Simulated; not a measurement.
# CH7ClSn at 11 levels of theory: results, times and hardware

CH7ClSn has 10 atoms, and is taken here as neutral and with spin multiplicity 1. A run at the CCSD(T)/def2-TZVPP level (221 basis functions) needed 2.0 min, on 4 threads of an Intel Xeon at 2.5 GHz.

Neighbour distances: Sn–Cl 2.34 Å, Sn–H 1.70 Å, C–H 1.09 Å. No bond of normal length joins SnH3Cl and CH4, which come within 3.07 Å. The geometry need not be a minimum. Single points, computed with an electronic-structure code. Settings: core potential. Each run used 4 threads of an Intel Xeon at 2.5 GHz.

| Method | Basis | Energy (hartree) | Correlation energy (hartree) | HOMO–LUMO gap (eV) | Wall time | Notes |
| --- | --- | --- | --- | --- | --- | --- |
| LDA | def2-TZVPP (221 functions) | −714.59369 | – | – | 1.7 s |  |
| PBE-D4 | def2-TZVPP (221 functions) | −716.60553 | – | – | 2.6 s |  |
| B97M-V | def2-TZVPP (221 functions) | −716.75763 | – | – | 9.6 s |  |
| r²SCAN-D4 | def2-TZVPP (221 functions) | −716.88796 | – | – | 4.2 s |  |
| B3LYP-D4 | def2-TZVPP (221 functions) | −716.97725 | – | – | 4.3 s |  |
| PBE0-D4 | def2-TZVPP (221 functions) | −716.66804 | – | 7.76 | 3.9 s |  |
| ωB97M-V | def2-TZVPP (221 functions) | −716.74815 | – | – | 11 s |  |
| B2PLYP | def2-TZVPP (221 functions) | −716.47948 | – | – | 8.5 s | 10 frozen orbitals |
| MP2 | def2-QZVPP (419 functions) | −715.83627 | −0.96917 | – | 24 s | 10 frozen orbitals |
| RPA@PBE | def2-TZVPP (221 functions) | −715.99167 | −1.18605 | – | 7.5 s | 10 frozen orbitals |
| CCSD(T) | def2-TZVPP (221 functions) | −715.64392 | −0.79421 | – | 2.0 min | 10 frozen orbitals |

With matching settings and hardware, B2PLYP/def2-TZVPP took about 3.3 times as long as PBE-D4/def2-TZVPP, RPA@PBE/def2-TZVPP about 2.9 times and CCSD(T)/def2-TZVPP about 46 times. No ratio to PBE-D4/def2-TZVPP is drawn for MP2/def2-QZVPP, since the runs differ in settings.

The CCSD(T)/def2-TZVPP run was launched with `dft run in.yaml --threads 4 --pin off --events-out ev --progress --plain --max-ram 9574MiB`.

Times are wall-clock times, each measured once on a host shared with other jobs, which makes it rough. The times of the program are those of a development build of December 2026. Unless noted, its times include a search for a lower state from other starts. The results hold for the settings shown, and need not be converged.
